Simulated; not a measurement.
# What LDA and CCSD(T) cost for C4H14O6W

C4H14O6W (SMILES C[O][W]([OH])([OH])([O]C)([O]C)[O]C) has 25 atoms, and is taken here as neutral and with spin multiplicity 1. A run at the CCSD(T)/def2-TZVPP level (562 basis functions) took 82 s, on one NVIDIA H100 GPU and 11 threads of an AMD EPYC 7R13 (Zen 3). Every run below took under five minutes.

Neighbour distances: W–O 1.87 to 1.94 Å, C–O 1.39 Å, O–H 0.96 Å, C–H 1.09 to 1.10 Å. Single points, run with an electronic-structure code. Settings: core potential. Each one ran with one NVIDIA H100 GPU and 11 threads of an AMD EPYC 7R13 (Zen 3).

| Method | Basis | Energy (hartree) | Correlation energy (hartree) | HOMO–LUMO gap (eV) | Dipole (D) | Wall time | Notes |
| --- | --- | --- | --- | --- | --- | --- | --- |
| LDA | def2-TZVPP (562 functions) | −674.95559 | – | 3.95 | – | 2.4 s |  |
| revPBE-D4 | def2-TZVPP (562 functions) | −679.69202 | – | 3.99 | – | 4.5 s |  |
| B97M-V | def2-TZVPP (562 functions) | −679.62656 | – | 4.43 | – | 5.0 s |  |
| r²SCAN-D4 | def2-TZVPP (562 functions) | −679.49469 | – | 4.33 | 0.82 | 3.9 s | also forces |
| CAM-B3LYP-D4 | def2-TZVPP (562 functions) | −679.48539 | – | 8.60 | – | 3.5 s |  |
| HSE06-D4 | def2-TZVPP (562 functions) | −679.03995 | – | 5.37 | – | 3.3 s |  |
| PBE0-D4 | def2-TZVPP (562 functions) | −679.07162 | – | 6.14 | – | 3.5 s |  |
| PBE-QIDH | def2-TZVPP (562 functions) | −678.87151 | – | – | – | 4.7 s | 10 frozen orbitals |
| MP2 | def2-QZVPP (1071 functions) | −678.50123 | −2.89084 | – | – | 6.5 s | 10 frozen orbitals |
| RPA@PBE | def2-TZVPP (562 functions) | −679.50539 | −4.10784 | – | – | 5.0 s | 10 frozen orbitals |
| CCSD(T) | def2-TZVPP (562 functions) | −678.38179 | −2.80122 | – | – | 82 s | 10 frozen orbitals |

No ratio to LDA/def2-TZVPP is drawn for the higher levels, because of different settings or a GPU on a shared host.

The CCSD(T)/def2-TZVPP run was launched with `dft run in.yaml --threads 11 --pin off --events-out ev --progress --plain --max-ram 174080MiB --backend cuda --devices 0, --max-vram 75GiB`.

Times are wall-clock times, each measured once on a shared host, where other jobs can slow it. The times of the program are those of a development build of December 2026. Unless noted, its times include a search for a lower state from other starts. Results belong to these settings; their convergence is not shown here.
